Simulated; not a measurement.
# C2H5O3: results and run times by method

C2H5O3 (SMILES OC[C](O)O) has 10 atoms, and is taken here as neutral and with spin multiplicity 2. A run at the CCSD(T)/def2-SVP level (95 basis functions) took 25 s, on 2 threads of an Arm Neoverse V2. Every run below took under a minute.

Neighbour distances: C–O 1.35 to 1.41 Å, C–C 1.49 Å, O–H 0.96 to 0.97 Å, C–H 1.10 to 1.11 Å. Single points, run with an electronic-structure code. Settings: unrestricted. Each run used 2 threads of an Arm Neoverse V2.
- MP2 (def2-TZVPP, 225 functions; 5 frozen orbitals): 5.1 s; energy −304.34439 hartree, correlation energy −1.02878 hartree
- CCSD(T) (def2-SVP, 95 functions; 5 frozen orbitals): 25 s; energy −303.81513 hartree, correlation energy −0.86740 hartree

No cost ratio is given, since the runs differ in settings.

Another geometry was used too. Neighbour distances: C–O 1.37 to 1.41 Å, C–C 1.50 Å, O–H 0.96 to 0.97 Å, C–H 1.10 Å. Single point, run with an electronic-structure code. Settings: def2-SVP (95 functions); unrestricted; no search from other starts. r²SCAN-D4 took 2.5 s on 2 threads of an Arm Neoverse V2. Result: energy −304.43893 hartree.

The CCSD(T)/def2-SVP run was launched with `dft run input.yaml --threads 2 --pin off --max-ram 4350MiB --events-out events.jsonl --progress --plain --runs-dir runs`.

Each time is the wall time of a single run on a shared host, where other jobs can slow it. The times of the program are those of a development build of December 2026. Unless noted, its times include a search for a lower state from other starts. Results belong to these settings; their convergence is not shown here.
